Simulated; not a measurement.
# Timings for PdN2H8Cl6: PBE and r²SCAN

The system is a crystal of composition PdN2H8Cl6. A run at the r²SCAN level (17 atoms, 5×5×5 k mesh) finished in 33 s, on 1 thread of an Arm Neoverse V1. Every run below took under a minute.

Cell: 17 atoms, space group Fm-3m, edges of 6.904 Å, angles of 60°, 13.69 Å³ per atom. Single points with forces, stress, populations and field gradients, computed with an electronic-structure code. Settings: a 5×5×5 k mesh; no spin polarisation. Each one ran with 1 thread of an Arm Neoverse V1.

| Method | Basis | Gap (eV) | Pressure (GPa) | Largest force (eV/Å) | Wall time | Notes |
| --- | --- | --- | --- | --- | --- | --- |
| PBE | PAW, 420 eV | 1.18 | 2.5 | 0.291 | 13 s |  |
| r²SCAN | PAW, 500 eV | 1.38 | 0.5 | 0.059 | 33 s | also fields on a grid |

No cost ratio is given, since the runs differ in settings.

The r²SCAN run was launched with `dft run input.yaml --threads 1 --pin off --max-ram 2560MiB --backend cpu --events-out ev --progress --plain --runs-dir out`.

Each time is the wall time of a single run on a host shared with other jobs, which makes it rough. The times of the program are those of a development build of December 2026. Gaps are read on the k mesh, which can miss the band edges. Results belong to these settings; their convergence is not shown here.
